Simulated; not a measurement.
CO3Si at 2 levels of theory: results, times and hardware

CO3Si (SMILES O=[Si-]12O[C+]1O2) has 5 atoms, and is taken here as neutral and with spin multiplicity 3, which need not be its ground state. A run at the r²SCAN-D4/def2-SVP level (74 basis functions) finished in 5.7 s, on 1 thread of an Arm Neoverse N1. Every run below took under ten seconds.

Neighbour distances: Si–O 1.50 to 1.68 Å, Si–C 2.13 Å, C–O 1.35 Å. Single points, run with an electronic-structure code. Settings: unrestricted. Each one ran with 1 thread of an Arm Neoverse N1.

Method     Basis                    Energy (hartree)  Wall time  Notes
r²SCAN-D4  def2-SVP (74 functions)  −552.70892        5.7 s      no search from other starts
HF         STO-3G (29 functions)    −544.37308        0.74 s

No ratio is drawn from the two times, since the runs differ in settings.

The r²SCAN-D4/def2-SVP run was launched with:
    dft run input.yaml --threads 1 --pin off --max-ram 2610MiB --events-out events.jsonl --progress --plain --runs-dir runs

Each time is the wall time of a single run on a shared host, where other jobs can slow it. The program was a development build of December 2026, and later builds may differ in speed. Unless noted, its times include a search for a lower state from other starts. Results belong to these settings; their convergence is not shown here.
